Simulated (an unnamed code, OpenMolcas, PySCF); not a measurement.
# What PBE and CCSD(T) cost for CHClFGeN

CHClFGeN (SMILES N#[C][GeH]([F])[Cl]) has 6 atoms, and is taken here as neutral and with spin multiplicity 1. A run at the CCSD(T)/cc-pVDZ level (92 basis functions) needed 38 s in the unnamed code, on 1 thread of an Arm Neoverse V1.

Neighbour distances include: Ge–Cl 2.11 Å, Ge–F 1.72 Å, Ge–C 1.91 Å, C–N 1.15 Å. Single points, computed with the unnamed code. Settings: cc-pVDZ (92 functions). Each one ran with 1 thread of an Arm Neoverse V1.

| Method | Energy (hartree) | Correlation energy (hartree) | HOMO–LUMO gap (eV) | Wall time | Notes |
| --- | --- | --- | --- | --- | --- |
| BLYP | −2730.55694 | – | 6.15 | 9.0 s |  |
| SVWN5 | −2724.47727 | – | 6.01 | 6.6 s |  |
| r²SCAN | −2730.40740 | – | 6.75 | 21 s |  |
| HF | −2727.25929 | – | 15.65 | 5.4 s |  |
| B3LYP | −2730.59536 | – | 8.08 | 12 s |  |
| HSE06 | −2729.90822 | – | 7.80 | 13 s |  |
| ωB97M-V | −2730.35999 | – | 12.97 | 95 s |  |
| PBE-QIDH | −2729.37981 | – | – | 18 s | 17 frozen orbitals |
| MP2 | −2727.96316 | −0.70387 | – | 6.6 s | 17 frozen orbitals |
| RPA@PBE | −2728.27911 | −1.07651 | – | 17 s | 17 frozen orbitals |
| CCSD(T) | −2728.00981 | −0.75052 | – | 38 s | 17 frozen orbitals |

At the same numerical settings on the same kind of machine, ωB97M-V took about 11 times as long as BLYP, PBE-QIDH about 2.0 times and MP2 about 0.73 times. A ratio under one can come from fewer iterations or a quieter host. No ratio to BLYP is drawn for RPA@PBE or CCSD(T), since the runs differ in settings. MP2 gives 94 % of the correlation energy of CCSD(T).

The geometry is the same as above. Single points, computed with PySCF 2.14.0. Hardware for each run: 1 thread of an Intel Xeon at 2.7 GHz.

| Method | Basis | Energy (hartree) | Correlation energy (hartree) | HOMO–LUMO gap (eV) | Dipole (D) | Notes |
| --- | --- | --- | --- | --- | --- | --- |
| PBE | cc-pVDZ (92 functions) | −2729.82962 | – | 6.16 | 2.66 |  |
| r²SCAN | cc-pVDZ (92 functions) | −2730.40739 | – | 6.75 | 2.79 |  |
| PBE0 | cc-pVDZ (92 functions) | −2729.92345 | – | 8.59 | 2.81 |  |
| B2PLYP | cc-pVDZ (92 functions) | −2729.83133 | – | – | – | 17 frozen orbitals |
| MP2 | STO-3G (43 functions) | −2696.37518 | −0.20351 | – | – | 17 frozen orbitals; also forces |
| CCSD(T) | cc-pVDZ (92 functions) | −2728.00981 | −0.75052 | – | – | 17 frozen orbitals |

The geometry is the same as above. Single points, computed with OpenMolcas 26.06. Settings: cc-pVDZ (92 functions). Each one ran with 1 thread of an Intel Xeon 6975P-C (Granite Rapids).

| Method | Energy (hartree) | Correlation energy (hartree) | HOMO–LUMO gap (eV) | Dipole (D) | Notes |
| --- | --- | --- | --- | --- | --- |
| PBE | −2729.82962 | – | 6.16 | 2.66 | also forces |
| r²SCAN | −2730.40727 | – | 6.75 | 2.79 | also forces |
| HF | −2727.25929 | – | 15.65 | 3.09 | also forces |
| B3LYP | −2730.59536 | – | 8.08 | 2.78 | also forces |
| B2PLYP | −2729.83133 | – | – | – | 17 frozen orbitals |
| MP2 | −2727.96316 | −0.70387 | – | – | 17 frozen orbitals |
| CCSD(T) | −2728.00981 | −0.75052 | – | – | 17 frozen orbitals |

MP2 gives 94 % of the correlation energy of CCSD(T).

The CCSD(T)/cc-pVDZ (unnamed code) run was launched with `dft run in.yaml --threads 1 --pin off --max-ram 3480MiB --events-out events.jsonl --progress --plain --runs-dir runs`.

Times are wall-clock times, each measured once on a shared host, where other jobs can slow it. The times of the unnamed code are those of a development build of December 2026. Unless noted, its times include a search for a lower state from other starts. Results belong to these settings; their convergence is not shown here.
